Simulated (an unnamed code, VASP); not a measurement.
# InAl14As14P: results and run times by method

The system is an interface cell of composition InAl14As14P. A run at the HSE06+SOC level (30 atoms, 4×4×1 k mesh) finished in 2.2 min in the unnamed code, on one NVIDIA GB300 GPU and 8 threads of an Arm Neoverse V2.

Cell: 30 atoms, edges of 4.156, 4.156 and 48.413 Å, angles of 90°, 90° and 120°. Single point with forces, populations and analysis of states, run with the unnamed code. Settings: plane waves to 420 eV with PAW; a 4×4×1 k mesh; noncollinear spin. HSE06+SOC took 2.2 min on one NVIDIA GB300 GPU and 8 threads of an Arm Neoverse V2. Result: gap 1.63 eV, largest force 0.054 eV/Å.

The cell is the same as above. Single point with forces and stress, run with VASP 6.6.1. Settings: plane waves to 400 eV with PAW (Al, As, In_d, P); a 6×6×1 k mesh; no spin polarisation; PBEsol. Result: gap 1.03 eV, largest force 0.024 eV/Å.

The HSE06+SOC run was launched with `dft run in.yaml --threads 8 --pin off --max-ram 118750MiB --runs-dir r --events-out ev --progress --plain --backend cuda --devices 0,`.

Each time is the wall time of a single run on a shared host, where other jobs can slow it. Other jobs may have used the GPU too. The times of the unnamed code are those of a development build of December 2026. With spin, its times can include a search for a lower state. Gaps lie between the cell's highest filled and lowest empty level on the k mesh. The results hold for the settings shown, and need not be converged.
